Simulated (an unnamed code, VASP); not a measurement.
# Timings for K2GeSe3: r²SCAN

The system is a crystal of composition K2GeSe3. A relaxation of cell and atoms at the r²SCAN+rVV10 level (6 atoms, 6×6×4 k mesh) took 43 min in VASP, with 1 MPI rank on an Intel Xeon (Emerald Rapids).

Starting cell: 6 atoms, space group P-6m2, edges of 4.669, 4.669 and 9.266 Å, angles of 90°, 90° and 120°, 29.16 Å³ per atom. Relaxation of cell and atoms, run with VASP 6.6.1. Settings: plane waves to 550 eV with PAW (Ge_d, K_sv, Se); a 6×6×4 k mesh; no spin polarisation. r²SCAN+rVV10 took 43 min with 1 MPI rank on an Intel Xeon (Emerald Rapids). Result: relaxed volume 29.15 Å³/atom, no gap.

The time of r²SCAN+rVV10 includes a first relaxation with PBE, which took 7.2 min.

Starting cell: 6 atoms, space group P-6m2, edges of 4.914, 4.914 and 9.184 Å, angles of 90°, 90° and 120°, 32.01 Å³ per atom. Relaxation of cell and atoms, run with the unnamed code. Settings: plane waves to 420 eV with PAW; a 6×6×2 k mesh; no spin polarisation. PBEsol result: relaxed volume 29.16 Å³/atom, no gap.

Each step of the r²SCAN+rVV10 run was launched with `mpirun -np 1 vasp_std > vasp.out`.

Times are wall-clock times, each measured once on a shared host, where other jobs can slow it. The unnamed code was a development build of December 2026. The results hold for the settings shown, and need not be converged.
